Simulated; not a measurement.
What r²SCAN and PBE0 cost for C5H7ClOS

C5H7ClOS (SMILES CSC(Cl)=C(C)C=O) has 15 atoms, and is taken here as neutral and with spin multiplicity 3, which need not be its ground state. A run at the PBE0/def2-SVPD level (233 basis functions) took 40 s, on 4 threads of an Arm Neoverse V1. Every run below took under a minute.

Neighbour distances include: C–Cl 1.76 Å, C–S 1.76 to 1.82 Å, C–O 1.21 Å, C–C 1.36 to 1.50 Å. Single point, computed with an electronic-structure code. Settings: def2-SVPD (233 functions); unrestricted. PBE0 took 40 s on 4 threads of an Arm Neoverse V1. Result: energy −1127.18708 hartree.

Another geometry was used too. Neighbour distances include: C–Cl 1.72 Å, C–S 1.75 to 1.82 Å, C–O 1.21 Å, C–C 1.35 to 1.50 Å. Single point, run with an electronic-structure code. Settings: def2-SVP (155 functions); unrestricted; no search from other starts. r²SCAN-D4 took 8.1 s on 4 threads of an Arm Neoverse V1. Result: energy −1127.56198 hartree.

The PBE0/def2-SVPD run was launched with:
    dft run input.yaml --threads 4 --pin off --max-ram 7830MiB --events-out events.jsonl --progress --plain --runs-dir runs

Each time is the wall time of a single run on a host shared with other jobs, which makes it rough. The times of the program are those of a development build of December 2026. Unless noted, its times include a search for a lower state from other starts. The results hold for the settings shown, and need not be converged.
